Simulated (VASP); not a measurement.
# Timings for LiMgTl: PBE and r²SCAN

The system is a supercell of composition LiMgTl. A run at the r²SCAN level (3 atoms, 5×5×5 k mesh) needed 6.6 min in VASP, with 1 MPI rank on an Intel Xeon Platinum 8488C (Sapphire Rapids). Every run below took under ten minutes.

Cell: 3 atoms, edges of 4.730, 4.746 and 4.771 Å, angles of 60.1°, 60.4° and 59°, 25.13 Å³ per atom. Single point with forces and stress, computed with VASP 6.6.1. Settings: plane waves to 650 eV with PAW (Li_sv, Mg, Tl_d); a 5×5×5 shifted k mesh; no spin polarisation. PBE took 64 s with 1 MPI rank on an Intel Xeon. Result: no gap, pressure −0.9 GPa, largest force 0.533 eV/Å.

The forces show that the atoms are well away from equilibrium.

Another structure of this composition: 3 atoms, edges of 4.711, 4.711 and 4.710 Å, angles of 60°, 24.64 Å³ per atom. Single point with forces and stress, run with VASP 6.6.1. Settings: plane waves to 720 eV with PAW (Li_sv, Mg, Tl_d); a 5×5×5 k mesh; no spin polarisation. r²SCAN took 6.6 min with 1 MPI rank on an Intel Xeon Platinum 8488C (Sapphire Rapids). Result: no gap, pressure 1.1 GPa, largest force 1.541 eV/Å.

The forces show that the atoms are well away from equilibrium. The time of r²SCAN includes a first step with PBE, which took 80 s.

Each step of the r²SCAN run was launched with `mpirun -np 1 vasp_std > vasp.out`.

Times are wall-clock times, each measured once on a shared host, where other jobs can slow it. The results hold for the settings shown, and need not be converged.
